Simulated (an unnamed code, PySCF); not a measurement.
# How long does CCSD(T) take for C5H4F2Se?

C5H4F2Se (SMILES FC(F)c1ccc[se]1) has 12 atoms, and is taken here as neutral and with spin multiplicity 1. A run at the CCSD(T)/def2-SVP level (150 basis functions) needed 50 s in the unnamed code, on 4 threads of an Arm Neoverse V2.

Neighbour distances: C–Se 1.86 to 1.87 Å, C–F 1.36 Å, C–C 1.37 to 1.49 Å, C–H 1.09 to 1.11 Å. Single points, computed with the unnamed code. Each run used 4 threads of an Arm Neoverse V2.
- MP2 (def2-TZVPP, 321 functions; 16 frozen orbitals): 11 s; energy −2792.08142 hartree, correlation energy −1.56489 hartree
- CCSD(T) (def2-SVP, 150 functions; 16 frozen orbitals): 50 s; energy −2791.08700 hartree, correlation energy −1.33125 hartree

No cost ratio is given, since the runs differ in settings.

Another geometry was used too. Neighbour distances: C–Se 1.85 to 1.86 Å, C–F 1.36 Å, C–C 1.36 to 1.49 Å, C–H 1.08 to 1.10 Å. TDDFT calculation with polarisability and fields on a grid, run with PySCF 2.14.0 (with in-house routines). Settings: def2-SVPD (219 functions); density fitting; PBE0 (6 singlets and 2 triplets). Result: lowest singlet excitation 5.25 eV, HOMO–LUMO gap 6.02 eV.

Neighbour distances: C–Se 1.85 to 1.86 Å, C–F 1.36 Å, C–C 1.36 to 1.49 Å, C–H 1.08 to 1.10 Å. Single point, computed with the unnamed code. Settings: def2-SVP (150 functions); no search from other starts. r²SCAN-D4 took 2.0 s on 4 threads of an Arm Neoverse V2. Result: energy −2793.36797 hartree.

The CCSD(T)/def2-SVP run was launched with `dft run input.yaml --threads 4 --pin off --max-ram 7830MiB --events-out events.jsonl --progress --plain --runs-dir runs`.

Each time is the wall time of a single run on a shared host, where other jobs can slow it. The unnamed code was a development build of December 2026, and later builds may differ in speed. Unless noted, its times include a search for a lower state from other starts. Results belong to these settings; their convergence is not shown here.
